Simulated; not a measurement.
# What PBE and HSE06 cost for CaY2O4

The system is a crystal of composition CaY2O4. A run at the HSE06 level (14 atoms, 4×4×4 k mesh) needed 95 s, on one NVIDIA H100 GPU and 2 threads of an AMD EPYC 7R13 (Zen 3). Every run below took under five minutes.

Cell: 14 atoms, space group Fd-3m, edges of 6.789 Å, angles of 60°, 15.80 Å³ per atom. Single points with forces, stress and bands on a path, run with an electronic-structure code. Settings: no spin polarisation. Each run used one NVIDIA H100 GPU and 2 threads of an AMD EPYC 7R13 (Zen 3).

| Method | Basis | k mesh | Gap (eV) | Pressure (GPa) | Largest force (eV/Å) | Wall time |
| --- | --- | --- | --- | --- | --- | --- |
| PBE | PAW, 420 eV | 6×6×6 | 4.25 | 1.8 | 0.075 | 6.0 s |
| r²SCAN | PAW, 500 eV | 6×6×6 | 4.80 | 0.0 | 0.005 | 12 s |
| HSE06 | PAW, 420 eV | 4×4×4 | 5.80 | −0.6 | 0.090 | 95 s |
| PBE0 | PAW, 420 eV | 4×4×4 | 6.52 | −0.6 | 0.088 | 85 s |

No ratio to PBE is drawn for r²SCAN, HSE06 or PBE0, since the runs differ in settings.

Starting cell: 14 atoms, space group Fd-3m, edges of 6.822 Å, angles of 60°, 16.03 Å³ per atom. Relaxations of cell and atoms, run with an electronic-structure code. Settings: a 4×4×4 k mesh; no spin polarisation. Hardware for each run: one NVIDIA H100 GPU and 2 threads of an AMD EPYC 7R13 (Zen 3).

| Method | Basis | Relaxed volume (Å³/atom) | Gap (eV) | Wall time |
| --- | --- | --- | --- | --- |
| PBEsol | PAW, 420 eV | 15.51 | 4.17 | 9.9 s |
| r²SCAN | PAW, 500 eV | 15.80 | 4.80 | 8.9 s |

No cost ratio is given, since the runs differ in settings.

Times are wall-clock times, each measured once on a host shared with other jobs, which makes it rough. Other jobs may have used the GPU too. The program was a development build of December 2026, and later builds may differ in speed. Gaps are read on the k mesh, which can miss the band edges. The results hold for the settings shown, and need not be converged.
